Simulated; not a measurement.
How long does full CI take for SnH2?

SnH2 has 3 atoms, and is taken here with a charge of +1 and with spin multiplicity 4, which need not be its ground state. A run at the full CI/def2-SVP level (36 basis functions) needed 4.5 s, on 1 thread of an Arm Neoverse V1.

Neighbour distances: Sn–H 1.72 Å. Single points, run with an electronic-structure code. Settings: core potential.

Method         Basis                     Energy (hartree)  Correlation energy (hartree)  Wall time  Hardware                                            Notes
PBE            def2-TZVP (62 functions)  −214.98572        –                             0.85 s     1 thread, AMD EPYC 7R13 (Zen 3)                     unrestricted
B97M-V         def2-TZVP (62 functions)  −214.97658        –                             2.9 s      1 thread, AMD EPYC 7R13 (Zen 3)                     unrestricted
r²SCAN         def2-TZVP (62 functions)  −215.07550        –                             1.5 s      1 thread, AMD EPYC 7R13 (Zen 3)                     unrestricted
HF             def2-TZVP (62 functions)  −214.06142        –                             0.40 s     1 thread, AMD EPYC 7R13 (Zen 3)                     unrestricted
B3LYP          def2-TZVP (62 functions)  −215.06559        –                             0.88 s     1 thread, AMD EPYC 7R13 (Zen 3)                     unrestricted
PBE0           def2-TZVP (62 functions)  −214.99620        –                             0.94 s     1 thread, AMD EPYC 7R13 (Zen 3)                     unrestricted
ωB97M-V        def2-TZVP (62 functions)  −214.92651        –                             3.6 s      1 thread, AMD EPYC 7R13 (Zen 3)                     unrestricted
B2PLYP         def2-TZVP (62 functions)  −214.70806        –                             1.5 s      1 thread, AMD EPYC 7R13 (Zen 3)                     9 frozen orbitals; unrestricted
MP2            def2-SVP (36 functions)   −214.11721        −0.06438                      0.60 s     1 thread, Arm Neoverse V1                           4 frozen orbitals; unrestricted; also forces
RPA@PBE        def2-TZVP (62 functions)  −214.18591        −0.14197                      1.2 s      1 thread, AMD EPYC 7R13 (Zen 3)                     9 frozen orbitals; unrestricted
MRCISD+Q(3,5)  def2-SVP (36 functions)   −214.11509        –                             4.5 s      1 thread, Arm Neoverse V1                           frozen core; restricted open-shell
CCSD(T)        def2-TZVP (62 functions)  −214.13020        −0.06877                      1.8 s      1 thread, AMD EPYC 7R13 (Zen 3)                     9 frozen orbitals; unrestricted
CCSDT          def2-SVP (36 functions)   −214.11371        −0.06088                      2.0 s      1 thread, Arm Neoverse V1                           9 frozen orbitals; unrestricted
CCSDT(Q)       def2-TZVP (62 functions)  −214.13084        −0.06941                      13 s       1 thread, AMD EPYC 7R13 (Zen 3)                     9 frozen orbitals; unrestricted
CCSDTQ         def2-TZVP (62 functions)  −214.13085        −0.06943                      10 s       1 × NVIDIA H100 + 2 threads, AMD EPYC 7R13 (Zen 3)  9 frozen orbitals; unrestricted
full CI        def2-SVP (36 functions)   −214.11250        –                             4.5 s      1 thread, Arm Neoverse V1                           9 frozen orbitals; restricted open-shell

No ratio to PBE/def2-TZVP is drawn for the higher levels, because of different hardware or settings or searches for a lower state. CCSDTQ/def2-TZVP lies 0.65 millihartree below CCSD(T)/def2-TZVP.

The full CI/def2-SVP run was launched with:
    dft run in.yaml --threads 1 --pin off --events-out ev --progress --plain --max-ram 2393MiB

Times are wall-clock times, each measured once on a shared host, where other jobs can slow it. Other jobs may have used the GPU too. The times of the program are those of a development build of December 2026. Unless noted, its times include a search for a lower state from other starts. The results hold for the settings shown, and need not be converged.
